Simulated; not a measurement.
# What PBE and CCSD(T) cost for C4H5

C4H5 (SMILES C1=CC[CH-]1) has 9 atoms, and is taken here with a charge of −1 and with spin multiplicity 1. A run at the CCSD(T)/def2-TZVPPD level (233 basis functions) took 9.1 min, on 2 threads of an Arm Neoverse V2.

Neighbour distances: C–C 1.41 to 1.53 Å, C–H 1.09 to 1.10 Å. Single points, run with an electronic-structure code. Settings: def2-TZVPPD (233 functions). Hardware for each run: 2 threads of an Arm Neoverse V2.
- PBE-D4: 3.0 s; energy −155.17901 hartree
- r²SCAN-D4: 6.5 s; energy −155.28115 hartree
- B3LYP-D4: 4.2 s; energy −155.39544 hartree
- PBE0-D4: 4.1 s; energy −155.19031 hartree, HOMO–LUMO gap 3.22 eV
- ωB97M-V: 15 s; energy −155.29912 hartree
- CCSD(T) (4 frozen orbitals): 9.1 min; energy −155.02717 hartree, correlation energy −0.74546 hartree

On like hardware and at like settings, r²SCAN-D4 took about 2.2 times as long as PBE-D4, ωB97M-V about 4.8 times and CCSD(T) about 180 times. The highest filled level lies above zero in at least one run, where the extra charge is then held only by the finite basis.

The CCSD(T) run was launched with `dft run in.yaml --threads 2 --pin off --events-out ev --progress --plain --max-ram 4352MiB`.

Each time is the wall time of a single run on a shared host, where other jobs can slow it. The program was a development build of December 2026, and later builds may differ in speed. Unless noted, its times include a search for a lower state from other starts. The results hold for the settings shown, and need not be converged.
